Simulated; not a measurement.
# Si3PH5: results and run times by method

Si3PH5 (SMILES [SiH]P(#[SiH])[SiH3]) has 9 atoms, and is taken here as neutral and with spin multiplicity 1. A run at the r²SCAN-D4/def2-SVP level (97 basis functions) took 2.0 s, on 2 threads of an Arm Neoverse V1. Every run below took under ten seconds.

Neighbour distances: Si–P 2.18 to 2.21 Å, Si–H 1.46 to 1.50 Å. Single points, computed with an electronic-structure code. Each run used 2 threads of an Arm Neoverse V1.
- r²SCAN-D4 (def2-SVP, 97 functions; no search from other starts): 2.0 s; energy −1212.26307 hartree
- HF (STO-3G, 41 functions): 0.16 s; energy −1196.53207 hartree

No ratio is drawn from the two times, since the runs differ in settings.

The r²SCAN-D4/def2-SVP run was launched with `dft run input.yaml --threads 2 --pin off --max-ram 4350MiB --events-out events.jsonl --progress --plain --runs-dir runs`.

Each time is the wall time of a single run on a host shared with other jobs, which makes it rough. The times of the program are those of a development build of December 2026. Unless noted, its times include a search for a lower state from other starts. Results belong to these settings; their convergence is not shown here.
